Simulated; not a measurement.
# How long does CCSD(T) take for C3H8Cl2GaN?

C3H8Cl2GaN (SMILES CC(C)[NH][Ga]([Cl])[Cl]) has 15 atoms, and is taken here as neutral and with spin multiplicity 1. A run at the CCSD(T)/def2-TZVPP level (368 basis functions) finished in 30 s, on one NVIDIA H100 GPU and 2 threads of an AMD EPYC 7R13 (Zen 3). Every run below took under a minute.

Neighbour distances include: Ga–Cl 2.13 Å, Ga–N 1.79 Å, C–N 1.45 Å, C–C 1.52 Å. Single points, run with an electronic-structure code. Each one ran with one NVIDIA H100 GPU and 2 threads of an AMD EPYC 7R13 (Zen 3).

| Method | Basis | Energy (hartree) | Correlation energy (hartree) | HOMO–LUMO gap (eV) | Dipole (D) | Wall time | Notes |
| --- | --- | --- | --- | --- | --- | --- | --- |
| BLYP-D4 | def2-TZVPP (368 functions) | −3019.37670 | – | 4.04 | – | 7.0 s |  |
| revPBE-D4 | def2-TZVPP (368 functions) | −3019.04759 | – | 4.18 | – | 7.5 s |  |
| B97M-V | def2-TZVPP (368 functions) | −3018.76707 | – | 4.67 | – | 13 s |  |
| r²SCAN-D4 | def2-TZVPP (368 functions) | −3019.20903 | – | 4.68 | 2.93 | 12 s | also forces |
| HSE06-D4 | def2-TZVPP (368 functions) | −3018.59998 | – | 5.60 | – | 9.0 s |  |
| PBE0-D4 | def2-TZVPP (368 functions) | −3018.62677 | – | 6.37 | – | 13 s |  |
| ωB97X-V | def2-TZVPP (368 functions) | −3019.01882 | – | 10.88 | – | 21 s |  |
| B2PLYP | def2-TZVPP (368 functions) | −3018.59928 | – | – | – | 8.0 s | 23 frozen orbitals |
| MP2 | def2-QZVPP (697 functions) | −3016.94161 | −1.66613 | – | – | 23 s | 23 frozen orbitals |
| RPA@PBE | def2-TZVPP (368 functions) | −3017.26313 | −2.15501 | – | – | 9.5 s | 23 frozen orbitals |
| CCSD(T) | def2-TZVPP (368 functions) | −3016.65278 | −1.45094 | – | – | 30 s | 23 frozen orbitals |

No ratio to BLYP-D4/def2-TZVPP is drawn for the higher levels, because of different settings or a GPU on a shared host.

The CCSD(T)/def2-TZVPP run was launched with `dft run in.yaml --threads 2 --pin off --events-out ev --progress --plain --max-ram 32768MiB --backend cuda --devices 0, --max-vram 18GiB`.

Each time is the wall time of a single run on a host shared with other jobs, which makes it rough. Other jobs may have used the GPU too. The program was a development build of December 2026, and later builds may differ in speed. Unless noted, its times include a search for a lower state from other starts. Results belong to these settings; their convergence is not shown here.
